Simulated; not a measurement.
# How long does CCSD(T) take for C6H6O?

C6H6O has 13 atoms, and is taken here with a charge of +1 and with spin multiplicity 2. A run at the CCSD(T)/def2-TZVPP level (301 basis functions) finished in 33 s, on one NVIDIA H100 GPU and 2 threads of an AMD EPYC 7R13 (Zen 3). Every run below took under a minute.

Neighbour distances: C–O 1.22 Å, C–C 1.33 to 1.48 Å, C–H 1.08 to 1.10 Å. Single points, computed with an electronic-structure code. Settings: unrestricted. Hardware for each run: one NVIDIA H100 GPU and 2 threads of an AMD EPYC 7R13 (Zen 3).

| Method | Basis | Energy (hartree) | Correlation energy (hartree) | Wall time | Notes |
| --- | --- | --- | --- | --- | --- |
| PBE-D4 | def2-TZVPP (301 functions) | −306.86651 | – | 7.5 s |  |
| r²SCAN-D4 | def2-TZVPP (301 functions) | −307.06548 | – | 9.5 s |  |
| B3LYP-D4 | def2-TZVPP (301 functions) | −307.25230 | – | 4.2 s |  |
| PBE0-D4 | def2-TZVPP (301 functions) | −306.87875 | – | 10 s |  |
| ωB97M-V | def2-TZVPP (301 functions) | −307.10725 | – | 8.0 s |  |
| B2PLYP | def2-TZVPP (301 functions) | −306.96831 | – | 4.2 s | 7 frozen orbitals |
| MP2 | def2-QZVPP (579 functions) | −306.55549 | −1.16969 | 15 s | 7 frozen orbitals |
| CCSD(T) | def2-TZVPP (301 functions) | −306.57640 | −1.20370 | 33 s | 7 frozen orbitals |

No ratio to PBE-D4/def2-TZVPP is drawn for the higher levels, because of different settings or searches for a lower state.

The CCSD(T)/def2-TZVPP run was launched with `dft run in.yaml --threads 2 --pin off --events-out ev --progress --plain --max-ram 32768MiB --backend cuda --devices 0, --max-vram 18GiB`.

Times are wall-clock times, each measured once on a host shared with other jobs, which makes it rough. Other jobs may have used the GPU too. The times of the program are those of a development build of December 2026. Unless noted, its times include a search for a lower state from other starts. The results hold for the settings shown, and need not be converged.
